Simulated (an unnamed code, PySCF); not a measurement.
# The cost of calculations on AuH2

AuH2 has 3 atoms, and is taken here with a charge of −1 and with spin multiplicity 1. A run at the CCSD(T)/def2-TZVPD level (61 basis functions) finished in 0.65 s in the unnamed code, on 4 threads of an Arm Neoverse V1, building on an earlier run.

Neighbour distances: Au–H 1.61 Å. Single points, run with the unnamed code. Settings: def2-TZVPD (61 functions); core potential. Each one ran with 4 threads of an Arm Neoverse V1.

| Method | Energy (hartree) | Correlation energy (hartree) | HOMO–LUMO gap (eV) | Wall time | Notes |
| --- | --- | --- | --- | --- | --- |
| PBE-D4 | −136.98172 | – | 2.25 | 0.30 s | no search from other starts; started from an earlier run |
| r²SCAN-D4 | −136.99945 | – | 2.65 | 0.80 s | no search from other starts; started from an earlier run |
| PBE0-D4 | −136.93203 | – | 3.85 | 0.35 s |  |
| CCSD(T) | −136.39707 | −0.48101 | – | 0.65 s | no frozen orbitals; no search from other starts; started from an earlier run |

No ratio to PBE-D4 is drawn for r²SCAN-D4, PBE0-D4 or CCSD(T), because of different settings or a start from an earlier run. The highest filled level lies above zero in at least one run, where the extra charge is then held only by the finite basis.

Another geometry was used too. Neighbour distances: Au–H 1.67 Å. Single points with forces, run with PySCF 2.14.0. Settings: Au def2-SVP with ECP60, H def2-SVP (42 functions); density fitting; started from an earlier run. Hardware for each run: 2 threads of an Arm Neoverse V1.

| Method | Energy (hartree) | HOMO–LUMO gap (eV) |
| --- | --- | --- |
| BP86 | −137.11933 | 4.60 |
| r²SCAN | −137.02002 | 5.14 |
| HF | −135.94222 | 10.86 |
| B3LYP | −137.02005 | 5.78 |

No ratio to BP86 is drawn for r²SCAN or B3LYP, because of a start from an earlier run.

The CCSD(T)/def2-TZVPD run was launched with `dft run in.yaml --threads 4 --pin off --events-out ev --progress --plain --max-ram 3916MiB`.

Times are wall-clock times, each measured once on a host shared with other jobs, which makes it rough. The unnamed code was a development build of December 2026, and later builds may differ in speed. Unless noted, its times include a search for a lower state from other starts. Results belong to these settings; their convergence is not shown here.
